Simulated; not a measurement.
# The cost of calculations on C2H3AlO2

C2H3AlO2 has 8 atoms, and is taken here with a charge of +1 and with spin multiplicity 2. A run at the CAM-B3LYP/ANO-RCC-VTZP level (196 basis functions) took 4.9 min, on 2 threads of an Arm Neoverse V1. Every run below took under ten minutes.

Neighbour distances include: Al–O 1.68 Å, Al–C 1.96 to 1.98 Å, C–O 1.19 Å, C–C 1.49 Å. Single point with forces, computed with an electronic-structure code. Settings: ANO-RCC-VTZP (196 functions); unrestricted. CAM-B3LYP took 4.9 min on 2 threads of an Arm Neoverse V1. Result: energy −471.18427 hartree.

Another geometry was used too. Neighbour distances include: Al–O 1.60 Å, Al–C 2.00 to 2.18 Å, C–O 1.36 Å, C–C 1.51 Å. The geometry need not be a minimum. Single point with forces, computed with an electronic-structure code. Settings: def2-SVP (89 functions); restricted open-shell; density fitting. B97 took 9.0 s on 2 threads of an Arm Neoverse V1. Result: energy −470.12291 hartree.

The CAM-B3LYP/ANO-RCC-VTZP run was launched with `dft run in.yaml --threads 2 --pin off --events-out ev --progress --plain --max-ram 4352MiB`.

Each time is the wall time of a single run on a shared host, where other jobs can slow it. The times of the program are those of a development build of December 2026. Unless noted, its times include a search for a lower state from other starts. Results belong to these settings; their convergence is not shown here.
